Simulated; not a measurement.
C3H6OSe at 2 levels of theory: results, times and hardware

C3H6OSe (SMILES [SeH]CC1CO1) has 11 atoms, and is taken here as neutral and with spin multiplicity 1. A run at the r²SCAN-D4/def2-SVP level (118 basis functions) took 2.2 s, on 2 threads of an Intel Xeon at 2.7 GHz.

Neighbour distances include: C–Se 1.98 Å, C–O 1.40 Å, C–C 1.47 to 1.50 Å, Se–H 1.44 Å. Single points, computed with an electronic-structure code. Each run used 2 threads of an Intel Xeon at 2.7 GHz.

Method     Basis                     Energy (hartree)  Wall time  Notes
r²SCAN-D4  def2-SVP (118 functions)  −2594.10287       2.2 s      no search from other starts
HF         STO-3G (44 functions)     −2563.06126       0.39 s

No ratio is drawn from the two times, since the runs differ in settings.

The r²SCAN-D4/def2-SVP run was launched with:
    dft run input.yaml --threads 2 --pin off --max-ram 4350MiB --events-out events.jsonl --progress --plain --runs-dir runs

Times are wall-clock times, each measured once on a host shared with other jobs, which makes it rough. The program was a development build of December 2026, and later builds may differ in speed. Unless noted, its times include a search for a lower state from other starts. The results hold for the settings shown, and need not be converged.
